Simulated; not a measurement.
# Timings for InBH4O: PBE, CCSD(T) and more

InBH4O (SMILES [BH2][InH][OH]) has 7 atoms, and is taken here as neutral and with spin multiplicity 1. A run at the CCSD(T)/def2-TZVPP level (168 basis functions) finished in 23 s, on 2 threads of an Intel Xeon 6975P-C (Granite Rapids). Every run below took under a minute.

Neighbour distances include: In–O 2.00 Å, In–B 2.24 Å, In–H 1.72 Å, O–H 0.96 Å. Single points, run with an electronic-structure code. Settings: def2-TZVPP (168 functions); core potential. Each run used 2 threads of an Intel Xeon 6975P-C (Granite Rapids).

| Method | Energy (hartree) | Correlation energy (hartree) | HOMO–LUMO gap (eV) | Wall time | Notes |
| --- | --- | --- | --- | --- | --- |
| PBE-D4 | −292.48851 | – | – | 1.2 s |  |
| r²SCAN-D4 | −292.62847 | – | – | 2.0 s |  |
| B3LYP-D4 | −292.69991 | – | – | 2.1 s |  |
| PBE0-D4 | −292.49466 | – | 5.12 | 1.6 s |  |
| ωB97M-V | −292.51624 | – | – | 4.8 s |  |
| CCSD(T) | −291.76833 | −0.67677 | – | 23 s | 6 frozen orbitals |

At the same numerical settings on the same kind of machine, r²SCAN-D4 took about 1.6 times as long as PBE-D4, ωB97M-V about 3.8 times and CCSD(T) about 18 times.

The CCSD(T) run was launched with `dft run in.yaml --threads 2 --pin off --events-out ev --progress --plain --max-ram 4352MiB`.

Each time is the wall time of a single run on a host shared with other jobs, which makes it rough. The times of the program are those of a development build of December 2026. Unless noted, its times include a search for a lower state from other starts. Results belong to these settings; their convergence is not shown here.
